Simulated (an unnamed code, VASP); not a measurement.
# What r²SCAN cost for Cs2LiBr3

The system is a crystal of composition Cs2LiBr3. A relaxation of cell and atoms at the r²SCAN+rVV10 level (6 atoms, 4×4×4 k mesh) needed 70 min in VASP, with 1 MPI rank on an AMD EPYC (Zen 5).

Starting cell: 6 atoms, space group R-3m, edges of 6.103 Å, angles of 78.7°, 35.95 Å³ per atom. Relaxation of cell and atoms, run with VASP 6.6.1. Settings: plane waves to 830 eV with PAW (Br, Cs_sv, Li_sv); a 4×4×4 k mesh; no spin polarisation. r²SCAN+rVV10 took 70 min with 1 MPI rank on an AMD EPYC (Zen 5). Result: relaxed volume 36.38 Å³/atom, gap 3.92 eV.

The time of r²SCAN+rVV10 includes a first relaxation with PBE, which took 10 min.

Starting cell: 6 atoms, space group R-3m, edges of 6.569 Å, angles of 64.5°, 36.67 Å³ per atom. Relaxation of cell and atoms, run with the unnamed code. Settings: plane waves to 420 eV with PAW; a 4×4×4 k mesh; no spin polarisation; PBEsol. Result: relaxed volume 35.95 Å³/atom, gap 3.34 eV.

Each step of the r²SCAN+rVV10 run was launched with `mpirun -np 1 vasp_std > vasp.out`.

Each time is the wall time of a single run on a host shared with other jobs, which makes it rough. Gaps are read on the k mesh, which can miss the band edges. Results belong to these settings; their convergence is not shown here.
